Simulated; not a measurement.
# Timings for Al2N2: PBE, CCSD(T) and more

Al2N2 has 4 atoms, and is taken here with a charge of +1 and with spin multiplicity 2. A run at the CCSD(T)/def2-TZVPP level (146 basis functions) took 11 s, on 4 threads of an Intel Xeon Platinum 8581C (Emerald Rapids), building on an earlier run. Every run below took under a minute.

Neighbour distances: Al–N 2.00 Å, N–N 1.26 Å. Single points, computed with an electronic-structure code. Settings: unrestricted; no search from other starts; started from an earlier run. Each run used 4 threads of an Intel Xeon Platinum 8581C (Emerald Rapids).

| Method | Basis | Energy (hartree) | Correlation energy (hartree) | Wall time | Notes |
| --- | --- | --- | --- | --- | --- |
| PBE-D4 | def2-TZVP (136 functions) | −593.70854 | – | 1.4 s |  |
| r²SCAN-D4 | def2-TZVP (136 functions) | −593.96874 | – | 3.4 s |  |
| PBE0-D4 | def2-TZVP (136 functions) | −593.73250 | – | 2.3 s |  |
| CCSD(T) | def2-TZVPP (146 functions) | −592.99357 | −0.52013 | 11 s | 12 frozen orbitals |

No ratio to PBE-D4/def2-TZVP is drawn for r²SCAN-D4/def2-TZVP, PBE0-D4/def2-TZVP or CCSD(T)/def2-TZVPP, because of different settings or a start from an earlier run. The T1 diagnostic reaches 0.062, so coupled cluster is less dependable here than usual.

The CCSD(T)/def2-TZVPP run was launched with `dft run in.yaml --threads 4 --pin off --events-out ev --progress --plain --max-ram 3916MiB`.

Times are wall-clock times, each measured once on a shared host, where other jobs can slow it. The times of the program are those of a development build of December 2026. Results belong to these settings; their convergence is not shown here.
